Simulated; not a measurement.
# What r²SCAN and CCSD(T) cost for C7H8Cl

C7H8Cl (SMILES ClCC1=CC=C[CH+]C1) has 16 atoms, and is taken here with a charge of +1 and with spin multiplicity 1. A run at the CCSD(T)/def2-SVP level (156 basis functions) took 54 s, on 4 threads of an Arm Neoverse V1.

Neighbour distances: C–Cl 1.80 Å, C–C 1.37 to 1.49 Å, C–H 1.09 to 1.12 Å. Single points, run with an electronic-structure code. Hardware for each run: 4 threads of an Arm Neoverse V1.
- MP2 (def2-TZVPP, 371 functions; 12 frozen orbitals): 18 s; energy −730.35314 hartree, correlation energy −1.28363 hartree
- CCSD(T) (def2-SVP, 156 functions; 12 frozen orbitals): 54 s; energy −729.76726 hartree, correlation energy −1.15121 hartree

No cost ratio is given, since the runs differ in settings.

Another geometry was used too. Neighbour distances: C–Cl 1.79 Å, C–C 1.36 to 1.48 Å, C–H 1.08 to 1.10 Å. Single point, run with an electronic-structure code. Settings: def2-SVP (156 functions); no search from other starts. r²SCAN-D4 took 3.0 s on 4 threads of an Arm Neoverse V1. Result: energy −730.92813 hartree.

The CCSD(T)/def2-SVP run was launched with `dft run input.yaml --threads 4 --pin off --max-ram 7830MiB --events-out events.jsonl --progress --plain --runs-dir runs`.

Each time is the wall time of a single run on a host shared with other jobs, which makes it rough. The times of the program are those of a development build of December 2026. Unless noted, its times include a search for a lower state from other starts. The results hold for the settings shown, and need not be converged.
